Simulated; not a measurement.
Timings for BeBr2: PBE, CCSD(T) and more

BeBr2 has 3 atoms, and is taken here with a charge of +1 and with spin multiplicity 2. A run at the CCSD(T)/def2-TZVPP level (115 basis functions) took 6.0 s, on 4 threads of an AMD EPYC 9B45 (Zen 5), building on an earlier run.

Neighbour distances: Be–Br 1.98 Å. Single points, computed with an electronic-structure code. Settings: unrestricted; no search from other starts. Hardware for each run: 4 threads of an AMD EPYC 9B45 (Zen 5).

Method      Basis                       Energy (hartree)  Correlation energy (hartree)  Wall time  Notes
PBE-D4      def2-TZVP (115 functions)   −5161.99859       –                             1.4 s      started from an earlier run
r²SCAN-D4   def2-TZVP (115 functions)   −5162.75812       –                             3.4 s      started from an earlier run
HF          6-31G (63 functions)        −5158.48589       –                             0.60 s
B3LYP-D4    def2-TZVP (115 functions)   −5162.86134       –                             3.0 s      started from an earlier run
HSE06-D4    def2-TZVP (115 functions)   −5162.17954       –                             2.4 s      started from an earlier run
r²SCAN0-D4  def2-TZVP (115 functions)   −5162.74665       –                             5.5 s      started from an earlier run
B2PLYP      def2-TZVP (115 functions)   −5162.01217       –                             2.0 s      18 frozen orbitals; started from an earlier run
MP2         def2-TZVP (115 functions)   −5159.80151       −0.57046                      0.85 s     18 frozen orbitals; started from an earlier run
RPA@PBE     def2-TZVP (115 functions)   −5160.11443       −0.93404                      1.2 s      18 frozen orbitals; started from an earlier run
CCSD(T)     def2-TZVPP (115 functions)  −5159.84506       −0.61401                      6.0 s      18 frozen orbitals; started from an earlier run

No ratio to PBE-D4/def2-TZVP is drawn for the higher levels, because of different settings or a start from an earlier run.

The CCSD(T)/def2-TZVPP run was launched with:
    dft run in.yaml --threads 4 --pin off --events-out ev --progress --plain --max-ram 3916MiB

Times are wall-clock times, each measured once on a host shared with other jobs, which makes it rough. The program was a development build of December 2026, and later builds may differ in speed. The results hold for the settings shown, and need not be converged.
